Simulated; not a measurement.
# LiBS at 2 levels of theory: results, times and hardware

LiBS (SMILES [Li][B]=S) has 3 atoms, and is taken here as neutral and with spin multiplicity 3, which need not be its ground state. A run at the PBE0/def2-TZVPD level (100 basis functions) needed 17 s, on 1 thread of an Arm Neoverse V2.

Neighbour distances: B–S 1.64 Å, Li–B 2.11 Å. Single point, computed with an electronic-structure code. Settings: def2-TZVPD (100 functions); unrestricted. PBE0 took 17 s on 1 thread of an Arm Neoverse V2. Result: energy −430.26603 hartree.

Another geometry was used too. Neighbour distances: B–S 1.62 Å, Li–B 2.01 Å. Single point, computed with an electronic-structure code. Settings: def2-SVP (41 functions); unrestricted; no search from other starts. r²SCAN-D4 took 17 s on 1 thread of an Arm Neoverse N1. Result: energy −430.24774 hartree.

The PBE0/def2-TZVPD run was launched with `dft run input.yaml --threads 1 --pin off --max-ram 2610MiB --events-out events.jsonl --progress --plain --runs-dir runs`.

Each time is the wall time of a single run on a host shared with other jobs, which makes it rough. The program was a development build of December 2026, and later builds may differ in speed. Unless noted, its times include a search for a lower state from other starts. The results hold for the settings shown, and need not be converged.
